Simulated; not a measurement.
# CH5AlFSi at 4 levels of theory: results, times and hardware

CH5AlFSi (SMILES [F][Al+][CH2][SiH3]) has 9 atoms, and is taken here with a charge of +1 and with spin multiplicity 1. A run at the CCSD(T)/def2-SVP level (89 basis functions) needed 3.0 s, on 1 thread of an Intel Xeon 6975P-C (Granite Rapids). Every run below took under ten seconds.

Neighbour distances include: Al–F 1.64 Å, Si–C 1.96 Å, Al–C 1.91 Å, Si–H 1.49 Å. Single points, computed with an electronic-structure code. Hardware for each run: 1 thread of an Intel Xeon 6975P-C (Granite Rapids).
- MP2 (def2-TZVPP, 216 functions; 12 frozen orbitals): 4.2 s; energy −671.55768 hartree, correlation energy −0.60714 hartree
- CCSD(T) (def2-SVP, 89 functions; 12 frozen orbitals): 3.0 s; energy −671.11799 hartree, correlation energy −0.53002 hartree

No ratio is drawn from the two times, since the runs differ in settings.

Another geometry was used too. Neighbour distances include: Al–F 1.68 Å, Si–C 1.88 Å, Al–C 1.97 Å, Si–H 1.49 to 1.50 Å. Single point, computed with an electronic-structure code. Settings: def2-TZVPD (208 functions). PBE0 took 4.2 s on 2 threads of an Arm Neoverse V2. Result: energy −672.31670 hartree.

Another geometry was used too. Neighbour distances include: Al–F 1.63 Å, Si–C 2.00 Å, Al–C 1.94 Å, Si–H 1.46 Å. Single point, computed with an electronic-structure code. Settings: def2-SVP (89 functions); no search from other starts. r²SCAN-D4 took 1.2 s on 1 thread of an Intel Xeon 6975P-C (Granite Rapids). Result: energy −672.25028 hartree, HOMO–LUMO gap 4.91 eV.

The CCSD(T)/def2-SVP run was launched with `dft run input.yaml --threads 1 --pin off --max-ram 2610MiB --events-out events.jsonl --progress --plain --runs-dir runs`.

Times are wall-clock times, each measured once on a host shared with other jobs, which makes it rough. The program was a development build of December 2026, and later builds may differ in speed. Unless noted, its times include a search for a lower state from other starts. The results hold for the settings shown, and need not be converged.
